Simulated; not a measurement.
# How long does r²SCAN take for C2H3LiOZn?

C2H3LiOZn has 8 atoms, and is taken here as neutral and with spin multiplicity 1. A run at the r²SCAN-D4/def2-SVP level (97 basis functions) finished in 1.4 s, on 1 thread of an AMD EPYC 9R45 (Zen 5). Every run below took under ten seconds.

Neighbour distances include: Li–Zn 2.46 Å, C–O 1.29 Å, C–C 1.35 Å, Li–O 1.66 Å. Single points, computed with an electronic-structure code. Each run used 1 thread of an AMD EPYC 9R45 (Zen 5).

| Method | Basis | Energy (hartree) | Wall time | Notes |
| --- | --- | --- | --- | --- |
| r²SCAN-D4 | def2-SVP (97 functions) | −1939.68871 | 1.4 s | no search from other starts |
| HF | STO-3G (41 functions) | −1914.96925 | 0.64 s |  |

No cost ratio is given, since the runs differ in settings.

The r²SCAN-D4/def2-SVP run was launched with `dft run input.yaml --threads 1 --pin off --max-ram 2610MiB --events-out events.jsonl --progress --plain --runs-dir runs`.

Times are wall-clock times, each measured once on a host shared with other jobs, which makes it rough. The program was a development build of December 2026, and later builds may differ in speed. Unless noted, its times include a search for a lower state from other starts. The results hold for the settings shown, and need not be converged.
